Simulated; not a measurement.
# Mo5Se10: results and run times by method

Mo5Se10 has 15 atoms, and is taken here with a charge of −1 and with spin multiplicity 2. A run at the PBE0-D4/def2-SVP level (475 basis functions) finished in 11 s, on one NVIDIA H100 GPU and 2 threads of an AMD EPYC 7R13 (Zen 3), building on an earlier run. Every run below took under a minute.

Neighbour distances: Mo–Mo 2.52 to 2.95 Å, Mo–Se 2.33 to 2.81 Å, Se–Se 2.39 to 2.48 Å. Single points, computed with an electronic-structure code. Settings: unrestricted; no search from other starts. Each one ran with one NVIDIA H100 GPU and 2 threads of an AMD EPYC 7R13 (Zen 3).

| Method | Basis | Energy (hartree) | Wall time | Notes |
| --- | --- | --- | --- | --- |
| PBE-D4 | def2-SVP (475 functions) | −24351.23171 | 7.5 s | density fitting; core potential; started from an earlier run; also forces |
| revPBE-D4 | def2-SVP (475 functions) | −24352.99009 | 6.0 s | density fitting; core potential; started from an earlier run |
| r²SCAN-D4 | def2-SVP (475 functions) | −24354.72360 | 8.0 s | density fitting; core potential; started from an earlier run |
| HF | STO-3G (315 functions) | −43416.42999 | 16 s |  |
| PBE0-D4 | def2-SVP (475 functions) | −24351.65869 | 11 s | density fitting; core potential; started from an earlier run |

No ratio to PBE-D4/def2-SVP is drawn for r²SCAN-D4/def2-SVP or PBE0-D4/def2-SVP, since the runs differ in settings. ⟨S²⟩ of the unrestricted determinant reaches 6.27, against 0.75 for a pure spin state.

The PBE0-D4/def2-SVP run was launched with `dft run in.yaml --threads 2 --pin off --events-out ev --progress --plain --max-ram 22528MiB --backend cuda --devices 0, --max-vram 18GiB`.

Each time is the wall time of a single run on a host shared with other jobs, which makes it rough. Other jobs may have used the GPU too. The program was a development build of December 2026, and later builds may differ in speed. Results belong to these settings; their convergence is not shown here.
